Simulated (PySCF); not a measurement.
# Timings for UO2: BLYP, CAM-B3LYP and more

UO2 has 3 atoms, and is taken here with a charge of +2 and with spin multiplicity 1. A run at the CAM-B3LYP level (115 basis functions) needed 6.9 s in PySCF, on 2 threads of an Arm Neoverse V2, building on an earlier run. Every run below took under ten seconds.

Neighbour distances: U–O 1.71 Å. Single points with forces, computed with PySCF 2.14.0. Settings: U Stuttgart RSC 1997 with ECP60, O def2-SVP (115 functions); density fitting; started from an earlier run. Each one ran with 2 threads of an Arm Neoverse V2.

| Method | Energy (hartree) | HOMO–LUMO gap (eV) | Wall time |
| --- | --- | --- | --- |
| BLYP | −626.51075 | 2.15 | 5.6 s |
| revPBE | −626.61951 | 2.12 | 5.6 s |
| M06-L | −626.61963 | 2.38 | 6.7 s |
| CAM-B3LYP | −626.46140 | 8.98 | 6.9 s |

No ratio to BLYP is drawn for M06-L or CAM-B3LYP, because of a start from an earlier run.

The CAM-B3LYP run was launched with `OMP_NUM_THREADS=2 python run.py`.

Each time is the wall time of a single run on a shared host, where other jobs can slow it. The results hold for the settings shown, and need not be converged.
